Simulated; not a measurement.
NaSnH3 at 6 levels of theory: results, times and hardware

NaSnH3 has 5 atoms, and is taken here as neutral and with spin multiplicity 1. A run at the CCSD(T)/def2-TZVPP level (124 basis functions) took 7.5 s, on 2 threads of an Arm Neoverse V2. Every run below took under ten seconds.

Neighbour distances: Na–Sn 2.87 Å, Sn–H 1.84 Å, Na–H 2.26 Å. Single points, run with an electronic-structure code. Settings: def2-TZVPP (124 functions); core potential. Hardware for each run: 2 threads of an Arm Neoverse V2.

Method     Energy (hartree)  Correlation energy (hartree)  HOMO–LUMO gap (eV)  Wall time  Notes
PBE-D4     −378.27213        –                             –                   1.3 s
r²SCAN-D4  −378.44590        –                             –                   3.1 s
B3LYP-D4   −378.49649        –                             –                   2.0 s
PBE0-D4    −378.29730        –                             4.27                1.8 s
ωB97M-V    −378.31696        –                             –                   7.5 s
CCSD(T)    −377.49608        −0.55337                      –                   7.5 s      5 frozen orbitals

On like hardware and at like settings, r²SCAN-D4 took about 2.5 times as long as PBE-D4, ωB97M-V about 6.0 times and CCSD(T) about 6.0 times.

The CCSD(T) run was launched with:
    dft run in.yaml --threads 2 --pin off --events-out ev --progress --plain --max-ram 4352MiB

Times are wall-clock times, each measured once on a host shared with other jobs, which makes it rough. The program was a development build of December 2026, and later builds may differ in speed. Unless noted, its times include a search for a lower state from other starts. The results hold for the settings shown, and need not be converged.
